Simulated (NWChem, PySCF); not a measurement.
AlHSClF: results and run times by method

AlHSClF (SMILES [F][Al]([SH])[Cl]) has 5 atoms, and is taken here as neutral and with spin multiplicity 1. A run at the G₀W₀@PBE/6-31G* level (70 basis functions) took 9.3 s in PySCF, on 1 thread of an Arm Neoverse V1.

Neighbour distances: Al–Cl 2.08 Å, Al–S 2.16 Å, Al–F 1.64 Å, S–H 1.35 Å. Single points, run with PySCF 2.14.0.

Method    Basis                  Energy (hartree)  Correlation energy (hartree)  HOMO–LUMO gap (eV)  Dipole (D)  Wall time  Hardware                                       Notes
HF        3-21G (50 functions)   −1193.12044       –                             13.15               1.13        0.52 s     1 thread, Intel Xeon 6975P-C (Granite Rapids)
B3LYP     6-31G* (70 functions)  −1201.44208       –                             6.65                1.24        8.4 s      1 thread, Intel Xeon 6975P-C (Granite Rapids)
MP2       pc-2 (146 functions)   −1199.90505       −0.65193                      –                   –           8.1 s      1 thread, Arm Neoverse V2                      16 frozen orbitals
G₀W₀@PBE  6-31G* (70 functions)  –                 –                             10.74               –           9.3 s      1 thread, Arm Neoverse V1

No ratio to HF/3-21G is drawn for B3LYP/6-31G*, MP2/pc-2 or G₀W₀@PBE/6-31G*, since the runs differ in hardware or settings. The GW gap is that between quasiparticle levels.

The geometry is the same as above. Single points, computed with NWChem 7.3.0.

Method         Basis                   Energy (hartree)  Correlation energy (hartree)  Dipole (D)  Notes
revPBE-D3(BJ)  pcseg-1 (73 functions)  −1201.15502       –                             1.48
TPSS-D2        6-31G* (70 functions)   −1201.46033       –                             1.15
PBE0-D3(0)     6-31G* (70 functions)   −1200.89636       –                             –
MP2            6-31+G* (86 functions)  −1199.59761       −0.47519                      –           16 frozen orbitals

No ratio to revPBE-D3(BJ)/pcseg-1 is drawn for TPSS-D2/6-31G*, PBE0-D3(0)/6-31G* or MP2/6-31+G*, since the runs differ in hardware or settings.

The G₀W₀@PBE/6-31G* run was launched with:
    OMP_NUM_THREADS=1 python job.py

Times are wall-clock times, each measured once on a host shared with other jobs, which makes it rough. Results belong to these settings; their convergence is not shown here.
